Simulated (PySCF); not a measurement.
The cost of calculations on C4H6F2N2Si

C4H6F2N2Si (SMILES FC(F)c1cn([SiH3])cn1) has 15 atoms, and is taken here as neutral and with spin multiplicity 1. An NMR calculation at the PBE0/ANO-RCC-VDZP level (160 basis functions) took 40 s in PySCF, on 1 thread of an Arm Neoverse V1.

Neighbour distances include: Si–N 1.76 Å, C–F 1.36 Å, C–N 1.30 to 1.37 Å, C–C 1.37 to 1.49 Å. NMR calculations, run with PySCF 2.14.0 (with in-house routines). Settings: density fitting. Hardware for each run: 1 thread of an Arm Neoverse V1.

Method  Basis                         Mean C shielding (ppm)  Mean H shielding (ppm)  HOMO–LUMO gap (eV)  Wall time  Notes
KT3     6-31++G** (202 functions)     76.6                    25.75                   4.72                53 s       also field gradients and a triplet excitation
PBE0    ANO-RCC-VDZP (160 functions)  58.7                    25.52                   6.82                40 s

No cost ratio is given, since the runs differ in settings.

Times are wall-clock times, each measured once on a host shared with other jobs, which makes it rough. The results hold for the settings shown, and need not be converged.
